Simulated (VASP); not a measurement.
The cost of calculations on Cd3Te3

The system is a slab of composition Cd3Te3. A run at the r²SCAN level (6 atoms, 6×4×1 k mesh) finished in 14 min in VASP, with 1 MPI rank on an AMD EPYC (Zen 5).

Starting cell: 6 atoms, edges of 4.531, 6.407 and 20.531 Å, angles of 90°. Relaxation of the atoms, computed with VASP 6.6.1. Settings: plane waves to 520 eV with PAW (Cd, Te); a 7×5×1 k mesh; no spin polarisation. LDA took 8.1 min with 1 MPI rank on an AMD EPYC (Zen 5). Result: gap 1.46 eV.

Another structure of this composition: 6 atoms, edges of 4.635, 6.555 and 20.635 Å, angles of 90°. Single point with forces, stress and fields on a grid, computed with VASP 6.6.1. Settings: plane waves to 440 eV with PAW (Cd, Te); a 6×4×1 k mesh; no spin polarisation. r²SCAN took 14 min with 1 MPI rank on an AMD EPYC (Zen 5). Result: gap 1.90 eV, largest force 0.031 eV/Å.

The time of r²SCAN includes a first step with PBE, which took 3.3 min.

Each step of the r²SCAN run was launched with:
    mpirun -np 1 vasp_std > vasp.out

Each time is the wall time of a single run on a shared host, where other jobs can slow it. Gaps lie between the cell's highest filled and lowest empty level on the k mesh. Results belong to these settings; their convergence is not shown here.
